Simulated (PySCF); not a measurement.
How long does PBE0 take for C6H13BO3Si?

C6H13BO3Si (SMILES C[Si](C)(C)OC1=[O+][BH2-]OC=C1) has 24 atoms, and is taken here as neutral and with spin multiplicity 1. An NMR calculation at the PBE0/pcSseg-1 level (259 basis functions) took 2.1 min in PySCF, on 1 thread of an Arm Neoverse N1.

Neighbour distances include: Si–O 1.75 Å, Si–C 1.86 Å, C–O 1.27 to 1.30 Å, B–O 1.52 to 1.55 Å. NMR calculations, run with PySCF 2.14.0 (with in-house routines). Settings: pcSseg-1 (259 functions); density fitting. Hardware for each run: 1 thread of an Arm Neoverse N1.

Method    Mean C shielding (ppm)  Mean H shielding (ppm)  HOMO–LUMO gap (eV)  Wall time  Notes
PBE0      110.1                   29.40                   5.23                2.1 min    continuum solvent, chloroform
mPW1PW91  109.2                   29.51                   5.06                2.1 min

No cost ratio is given, since the runs differ in settings.

Times are wall-clock times, each measured once on a host shared with other jobs, which makes it rough. The results hold for the settings shown, and need not be converged.
